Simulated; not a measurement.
# Timings for Na8MgMn2O8: PBE and r²SCAN

The system is a periodic cell of composition Na8MgMn2O8. A run at the r²SCAN level (19 atoms, 4×4×3 k mesh) finished in 16 min, on 2 threads of an Arm Neoverse N1.

Cell: 19 atoms, space group P1, edges of 5.829, 5.838 and 8.169 Å, angles of 91.1°, 101.4° and 106.7°, 13.69 Å³ per atom. Single points with forces, stress, populations and field gradients, computed with an electronic-structure code. Settings: a 4×4×3 k mesh; spin-polarised. Each run used 2 threads of an Arm Neoverse N1.

| Method | Basis | Gap (eV) | Pressure (GPa) | Largest force (eV/Å) | Net moment (μB) | Wall time |
| --- | --- | --- | --- | --- | --- | --- |
| PBE | PAW, 420 eV | 0.48 | −1.4 | 0.549 | 0.00 | 4.8 min |
| r²SCAN | PAW, 500 eV | 1.02 | −4.1 | 0.641 | 8.00 | 16 min |

No ratio is drawn from the two times, since the runs differ in settings. The forces show that the atoms are well away from equilibrium.

The r²SCAN run was launched with `dft run input.yaml --threads 2 --pin off --max-ram 5120MiB --backend cpu --events-out ev --progress --plain --runs-dir out`.

Each time is the wall time of a single run on a host shared with other jobs, which makes it rough. The program was a development build of December 2026, and later builds may differ in speed. With spin, its times can include a search for a lower state. Gaps are read on the k mesh, which can miss the band edges. Results belong to these settings; their convergence is not shown here.
